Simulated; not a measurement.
# GaO: results and run times by method

GaO has 2 atoms, and is taken here with a charge of +1 and with spin multiplicity 1. A run at the CCSDT/def2-SVPD level (61 basis functions) needed 15 s, on 1 thread of an Arm Neoverse V1.

Neighbour distances: Ga–O 1.67 Å. The geometry need not be a minimum. Single points, run with an electronic-structure code.

| Method | Basis | Energy (hartree) | Correlation energy (hartree) | HOMO–LUMO gap (eV) | Wall time | Hardware | Notes |
| --- | --- | --- | --- | --- | --- | --- | --- |
| PBE | 6-31G (38 functions) | −1998.92677 | – | – | 5.5 s | 1 thread, Arm Neoverse V1 | unrestricted |
| r²SCAN | 6-31G (38 functions) | −1999.23150 | – | – | 20 s | 1 thread, Arm Neoverse V1 | unrestricted |
| HF | 6-31G (38 functions) | −1997.33476 | – | 10.58 | 0.94 s | 1 thread, Arm Neoverse V1 | also forces |
| B3LYP | 6-31G (38 functions) | −1999.33651 | – | – | 5.5 s | 1 thread, Arm Neoverse V1 | unrestricted |
| PBE0 | 6-31G (38 functions) | −1998.94548 | – | – | 0.70 s | 1 thread, Arm Neoverse V1 |  |
| ωB97M-V | 6-31G (38 functions) | −1999.16131 | – | – | 25 s | 1 thread, Arm Neoverse V1 | unrestricted |
| B2PLYP | 6-31G (38 functions) | −1998.80086 | – | – | 7.5 s | 1 thread, Arm Neoverse V1 | 15 frozen orbitals; unrestricted |
| MP2 | 6-31G* (50 functions) | −1997.86915 | −0.39995 | – | 4.8 s | 1 thread, Arm Neoverse V1 | no frozen orbitals; unrestricted |
| RPA@PBE | 6-31G (38 functions) | −1997.58955 | −0.27640 | – | 8.5 s | 1 thread, Arm Neoverse V1 | 15 frozen orbitals; unrestricted |
| MRCISD+Q(2,2) | 6-31G (38 functions) | −1997.52401 | – | – | 2.9 s | 1 thread, Arm Neoverse V1 | frozen core |
| SC-NEVPT2(2,2) | 6-31G (38 functions) | −1997.51071 | – | – | 2.7 s | 1 thread, Arm Neoverse V1 | frozen core |
| CCSD(T) | 6-31G (38 functions) | −1997.53505 | −0.20030 | – | 3.1 s | 1 thread, Arm Neoverse V1 | 15 frozen orbitals |
| CCSD(T) | def2-QZVPP (146 functions) | −1998.09049 | −0.33985 | – | 54 s | 1 thread, Arm Neoverse V2 | 15 frozen orbitals |
| BCCD(T) | 6-31G (38 functions) | −1997.53454 | −0.19979 | – | 3.2 s | 1 thread, Arm Neoverse V1 | 15 frozen orbitals |
| CCSDT | def2-SVPD (61 functions) | −1997.63985 | −0.27944 | – | 15 s | 1 thread, Arm Neoverse V1 | 15 frozen orbitals |
| CCSDT(Q) | 6-31G (38 functions) | −1997.53780 | −0.20304 | – | 4.0 s | 1 thread, Arm Neoverse V1 | 15 frozen orbitals |
| CCSDTQ | 6-31G (38 functions) | −1997.53653 | −0.20178 | – | 18 s | 1 thread, Arm Neoverse V1 | 15 frozen orbitals |
| full CI | 6-31G (38 functions) | −1997.53649 | – | – | 2.3 min | 1 thread, Arm Neoverse V1 | 15 frozen orbitals |
| full CI | cc-pVDZ (41 functions) | −1997.91226 | – | – | 7.0 s | 1 × NVIDIA H100 + 2 threads, AMD EPYC 7R13 (Zen 3) | 15 frozen orbitals |

With matching settings and hardware, CCSD(T)/6-31G took about 1.1 times as long as MRCISD+Q(2,2)/6-31G, CCSDTQ/6-31G about 6.3 times and full CI/6-31G about 47 times. No ratio to MRCISD+Q(2,2)/6-31G is drawn for CCSD(T)/def2-QZVPP, CCSDT/def2-SVPD or full CI/cc-pVDZ, since the runs differ in hardware or settings. ⟨S²⟩ of the unrestricted determinant reaches 1.01, against 0.00 for a pure spin state. CCSDTQ/6-31G lies 1.48 millihartree below CCSD(T)/6-31G. The T1 diagnostic reaches 0.076, so coupled cluster is less dependable here than usual.

The CCSDT/def2-SVPD run was launched with `dft run in.yaml --threads 1 --pin off --events-out ev --progress --plain --max-ram 2393MiB`.

Times are wall-clock times, each measured once on a host shared with other jobs, which makes it rough. Other jobs may have used the GPU too. The times of the program are those of a development build of December 2026. Unless noted, its times include a search for a lower state from other starts. Results belong to these settings; their convergence is not shown here.
